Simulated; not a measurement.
# CH8BSSi at 2 levels of theory: results, times and hardware

CH8BSSi (SMILES B.C1[SiH2][SH+]1) has 12 atoms, and is taken here with a charge of +1 and with spin multiplicity 1. A run at the r²SCAN-D4/def2-SVP level (104 basis functions) took 1.8 s, on 2 threads of an Intel Xeon Platinum 8175M (Skylake). Every run below took under ten seconds.

Neighbour distances include: Si–S 2.38 Å, C–S 1.86 Å, Si–C 1.88 Å, S–H 1.34 Å. No bond of normal length joins CH5SSi and BH3, which come within 2.75 Å. Single points, computed with an electronic-structure code. Hardware for each run: 2 threads of an Intel Xeon Platinum 8175M (Skylake).
- r²SCAN-D4 (def2-SVP, 104 functions; no search from other starts): 1.8 s; energy −754.72993 hartree
- HF (STO-3G, 36 functions): 0.30 s; energy −744.96801 hartree

No cost ratio is given, since the runs differ in settings.

The r²SCAN-D4/def2-SVP run was launched with `dft run input.yaml --threads 2 --pin off --max-ram 4350MiB --events-out events.jsonl --progress --plain --runs-dir runs`.

Times are wall-clock times, each measured once on a shared host, where other jobs can slow it. The program was a development build of December 2026, and later builds may differ in speed. Unless noted, its times include a search for a lower state from other starts. The results hold for the settings shown, and need not be converged.
